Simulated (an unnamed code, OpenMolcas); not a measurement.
# What PBE and CCSDT(Q) cost for MgCl

MgCl has 2 atoms, and is taken here as neutral and with spin multiplicity 4, which need not be its ground state. A run at the CCSDT(Q)/aug-cc-pVDZ level (54 basis functions) needed 62 s in the unnamed code, on 1 thread of an Arm Neoverse V1.

Neighbour distances: Mg–Cl 2.30 Å. Single points, run with the unnamed code. Settings: unrestricted. Each one ran with 1 thread of an Arm Neoverse V1.

| Method | Basis | Energy (hartree) | Correlation energy (hartree) | Wall time | Notes |
| --- | --- | --- | --- | --- | --- |
| LDA | aug-cc-pVDZ (54 functions) | −657.64971 | – | 6.5 s |  |
| PBE | aug-cc-pVDZ (54 functions) | −659.78883 | – | 10 s |  |
| r²SCAN | aug-cc-pVDZ (54 functions) | −660.04788 | – | 30 s |  |
| HF | aug-cc-pVDZ (54 functions) | −658.99321 | – | 1.8 s |  |
| B3LYP | aug-cc-pVDZ (54 functions) | −660.13661 | – | 14 s |  |
| PBE0 | aug-cc-pVDZ (54 functions) | −659.85028 | – | 9.5 s |  |
| ωB97M-V | aug-cc-pVDZ (54 functions) | −660.05560 | – | 23 s |  |
| B2PLYP | aug-cc-pVDZ (54 functions) | −659.84715 | – | 9.5 s | 10 frozen orbitals |
| MP2 | 6-31++G** (46 functions) | −659.07081 | −0.11583 | 1.2 s | 10 frozen orbitals; density fitting |
| RPA@PBE | aug-cc-pVDZ (54 functions) | −659.23716 | −0.25605 | 16 s | 10 frozen orbitals |
| CCSD(T) | aug-cc-pVDZ (54 functions) | −659.14327 | −0.15006 | 11 s | 10 frozen orbitals |
| CCSDT(Q) | aug-cc-pVDZ (54 functions) | −659.14619 | −0.15298 | 62 s | 10 frozen orbitals |

No ratio to PBE/aug-cc-pVDZ is drawn for the higher levels, because of different settings or searches for a lower state. CCSDT(Q)/aug-cc-pVDZ lies 2.92 millihartree below CCSD(T)/aug-cc-pVDZ.

Another geometry was used too. Neighbour distances: Mg–Cl 2.21 Å. Single points, run with the unnamed code. Settings: unrestricted. Each run used 1 thread of an Arm Neoverse V2.

| Method | Basis | Energy (hartree) | Wall time | Notes |
| --- | --- | --- | --- | --- |
| PBE | def2-TZVPPD (86 functions) | −659.79055 | 24 s |  |
| full CI | STO-3G (18 functions) | −651.33249 | 1.0 s | 6 frozen orbitals |

No ratio is drawn from the two times, since the runs differ in settings.

The geometry is the same as just above. Single points, computed with OpenMolcas 26.06. Settings: STO-3G (18 functions); unrestricted. Each one ran with 1 thread of an Arm Neoverse V2.

| Method | Energy (hartree) | Dipole (D) |
| --- | --- | --- |
| PBE | −651.97445 | 1.62 |
| r²SCAN | −652.28188 | 1.62 |
| HF | −651.31354 | 1.54 |
| PBE0 | −652.08447 | 1.58 |

The CCSDT(Q)/aug-cc-pVDZ run was launched with `dft run in.yaml --threads 1 --pin off --events-out ev --progress --plain --max-ram 2393MiB`.

Each time is the wall time of a single run on a host shared with other jobs, which makes it rough. The unnamed code was a development build of December 2026, and later builds may differ in speed. Unless noted, its times include a search for a lower state from other starts. The results hold for the settings shown, and need not be converged.
